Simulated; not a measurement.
# What PBE and r²SCAN cost for ZnSe3

The system is a crystal of composition ZnSe3. A run at the r²SCAN level (8 atoms, 8×8×2 k mesh) finished in 1.9 min, on 1 thread of an Arm Neoverse V1. Every run below took under ten minutes.

Cell: 8 atoms, space group Pmmn, edges of 4.053, 4.051 and 16.004 Å, angles of 90°, 32.84 Å³ per atom. Single points with forces and stress, run with an electronic-structure code. Settings: an 8×8×2 k mesh; no spin polarisation. Each one ran with 1 thread of an Arm Neoverse V1.
- PBE (plane waves to 420 eV with PAW; also bands on a path, DOS, Bader charges, populations and fields on a grid): 5.8 min; no gap, pressure 0.0 GPa, largest force 0.006 eV/Å
- r²SCAN (plane waves to 500 eV with PAW): 1.9 min; no gap, pressure −1.4 GPa, largest force 0.351 eV/Å

No ratio is drawn from the two times, since the runs differ in settings.

The r²SCAN run was launched with `dft run input.yaml --threads 1 --pin off --max-ram 2560MiB --backend cpu --events-out ev --progress --plain --runs-dir out`.

Each time is the wall time of a single run on a shared host, where other jobs can slow it. The times of the program are those of a development build of December 2026. Results belong to these settings; their convergence is not shown here.
